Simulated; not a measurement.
# The cost of calculations on PdAuZn2

The system is a crystal of composition PdAuZn2. A relaxation of cell and atoms at the r²SCAN level (4 atoms, 14×14×8 k mesh) needed 8.7 min, on 1 thread of an Arm Neoverse V1. Every run below took under ten minutes.

Starting cell: 4 atoms, space group P4/mmm, edges of 3.176, 3.176 and 6.076 Å, angles of 90°, 15.32 Å³ per atom. Relaxations of cell and atoms, computed with an electronic-structure code. Settings: a 14×14×8 k mesh; no spin polarisation. Hardware for each run: 1 thread of an Arm Neoverse V1.
- PBEsol (plane waves to 420 eV with PAW): 3.1 min; relaxed volume 14.52 Å³/atom, no gap
- r²SCAN (plane waves to 500 eV with PAW): 8.7 min; relaxed volume 14.78 Å³/atom, no gap

No cost ratio is given, since the runs differ in settings.

The r²SCAN run was launched with `dft run input.yaml --threads 1 --pin off --max-ram 3072MiB --backend cpu --events-out ev --progress --plain --runs-dir out`.

Times are wall-clock times, each measured once on a shared host, where other jobs can slow it. The times of the program are those of a development build of December 2026. Results belong to these settings; their convergence is not shown here.
